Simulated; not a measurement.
# The cost of calculations on BSiH2F2

BSiH2F2 has 6 atoms, and is taken here as neutral and with spin multiplicity 2. A run at the r²SCAN-D4/def2-SVP level (70 basis functions) finished in 1.9 s, on 2 threads of an Intel Xeon Platinum 8259CL (Cascade Lake).

Neighbour distances: B–Si 2.11 Å, B–F 1.38 Å, Si–H 1.49 Å, B–H 1.19 Å. Single points, computed with an electronic-structure code. Settings: unrestricted. Hardware for each run: 2 threads of an Intel Xeon Platinum 8259CL (Cascade Lake).

| Method | Basis | Energy (hartree) | Wall time | Notes |
| --- | --- | --- | --- | --- |
| r²SCAN-D4 | def2-SVP (70 functions) | −514.82315 | 1.9 s | no search from other starts |
| HF | STO-3G (26 functions) | −507.18565 | 0.30 s |  |

No ratio is drawn from the two times, since the runs differ in settings.

The r²SCAN-D4/def2-SVP run was launched with `dft run input.yaml --threads 2 --pin off --max-ram 4350MiB --events-out events.jsonl --progress --plain --runs-dir runs`.

Times are wall-clock times, each measured once on a shared host, where other jobs can slow it. The program was a development build of December 2026, and later builds may differ in speed. Unless noted, its times include a search for a lower state from other starts. The results hold for the settings shown, and need not be converged.
